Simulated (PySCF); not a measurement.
# Timings for C7H10F6: LC-ωPBE and PBE0

C7H10F6 (SMILES CC(F)C(F)C(F)(F)C(F)CCF) has 23 atoms, and is taken here as neutral and with spin multiplicity 1. A run at the PBE0/def2-SVP level (232 basis functions) needed 24 s in PySCF, on 1 thread of an AMD EPYC 7B13 (Zen 3). Every run below took under a minute.

Neighbour distances: C–F 1.36 to 1.38 Å, C–C 1.52 to 1.54 Å, C–H 1.09 to 1.10 Å. Single points, run with PySCF 2.14.0 (with in-house routines). Settings: density fitting. Hardware for each run: 1 thread of an AMD EPYC 7B13 (Zen 3).

| Method | Basis | Energy (hartree) | HOMO–LUMO gap (eV) | Dipole (D) | Wall time |
| --- | --- | --- | --- | --- | --- |
| LC-ωPBE | 6-31G* (202 functions) | −871.29645 | 15.64 | 2.55 | 53 s |
| PBE0 | def2-SVP (232 functions) | −870.27031 | 10.36 | 2.73 | 24 s |

No ratio is drawn from the two times, since the runs differ in settings.

Times are wall-clock times, each measured once on a host shared with other jobs, which makes it rough. The results hold for the settings shown, and need not be converged.
